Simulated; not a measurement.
# How long does r²SCAN take for SnSi2H8O2?

SnSi2H8O2 (SMILES [OH][SnH2][SiH2]O[SiH3]) has 13 atoms, and is taken here as neutral and with spin multiplicity 1. A run at the r²SCAN-D4/def2-SVP level (130 basis functions) took 3.3 s, on 2 threads of an Arm Neoverse V2. Every run below took under ten seconds.

Neighbour distances include: Sn–Si 2.52 Å, Sn–O 2.00 Å, Si–O 1.59 to 1.64 Å, Sn–H 1.73 to 1.74 Å. Single points, computed with an electronic-structure code. Hardware for each run: 2 threads of an Arm Neoverse V2.
- r²SCAN-D4 (def2-SVP, 130 functions; no search from other starts; core potential): 3.3 s; energy −948.23698 hartree, HOMO–LUMO gap 4.90 eV
- HF (STO-3G, 63 functions): 0.62 s; energy −6686.88602 hartree

No ratio is drawn from the two times, since the runs differ in settings.

The r²SCAN-D4/def2-SVP run was launched with `dft run input.yaml --threads 2 --pin off --max-ram 6090MiB --events-out events.jsonl --progress --plain --runs-dir runs`.

Each time is the wall time of a single run on a shared host, where other jobs can slow it. The times of the program are those of a development build of December 2026. Unless noted, its times include a search for a lower state from other starts. Results belong to these settings; their convergence is not shown here.
